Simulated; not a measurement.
# What PBEsol and r²SCAN cost for YCo2Sn2

The system is a crystal of composition YCo2Sn2. A relaxation of cell and atoms at the r²SCAN level (5 atoms, 6×6×6 k mesh) finished in 3.2 min, on 1 thread of an Intel Xeon 6975P-C (Granite Rapids). Every run below took under five minutes.

Starting cell: 5 atoms, space group I4/mmm, edges of 5.873 Å, angles of 138.8°, 138.8° and 59.7°, 17.41 Å³ per atom. Relaxation of cell and atoms, computed with an electronic-structure code. Further output: populations. Settings: plane waves to 500 eV with PAW; a 6×6×6 k mesh; spin-polarised. r²SCAN took 3.2 min on 1 thread of an Intel Xeon 6975P-C (Granite Rapids). Result: relaxed volume 19.58 Å³/atom, no gap, net moment 1.78 μB.

Starting cell: 5 atoms, space group I4/mmm, edges of 5.848 Å, angles of 138.9°, 138.9° and 59.5°, 17.11 Å³ per atom. Relaxation of cell and atoms, run with an electronic-structure code. Settings: plane waves to 420 eV with PAW; an 8×8×8 k mesh; no spin polarisation. PBEsol took 2.0 min on 1 thread of an Arm Neoverse V2. Result: relaxed volume 18.71 Å³/atom, no gap.

The r²SCAN run was launched with `dft run input.yaml --threads 1 --pin off --max-ram 2560MiB --backend cpu --events-out ev --progress --plain --runs-dir out`.

Times are wall-clock times, each measured once on a host shared with other jobs, which makes it rough. The times of the program are those of a development build of December 2026. With spin, its times can include a search for a lower state. Some runs may not have reached the lowest state. The results hold for the settings shown, and need not be converged.
